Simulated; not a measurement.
# How long does PBE0 take for As2Te4?

As2Te4 has 6 atoms, and is taken here as neutral and with spin multiplicity 1. A run at the PBE0-D4/def2-TZVP level (296 basis functions) finished in 17 s, on 4 threads of an AMD EPYC 7B13 (Zen 3), building on an earlier run. Every run below took under a minute.

Neighbour distances: Te–Te 2.95 to 3.09 Å, As–Te 2.48 to 2.70 Å. Single points, run with an electronic-structure code. Settings: def2-TZVP (296 functions); no search from other starts; core potential; started from an earlier run. Hardware for each run: 4 threads of an AMD EPYC 7B13 (Zen 3).

| Method | Energy (hartree) | HOMO–LUMO gap (eV) | Dipole (D) | Wall time | Notes |
| --- | --- | --- | --- | --- | --- |
| PBE-D4 | −5543.36228 | 0.63 | 1.11 | 5.5 s | also forces |
| r²SCAN-D4 | −5544.42279 | 0.71 | – | 9.5 s |  |
| PBE0-D4 | −5543.52821 | 1.84 | – | 17 s |  |

No ratio to PBE-D4 is drawn for r²SCAN-D4 or PBE0-D4, since the runs differ in settings.

The PBE0-D4 run was launched with `dft run in.yaml --threads 4 --pin off --events-out ev --progress --plain --max-ram 6963MiB`.

Each time is the wall time of a single run on a host shared with other jobs, which makes it rough. The times of the program are those of a development build of December 2026. Results belong to these settings; their convergence is not shown here.
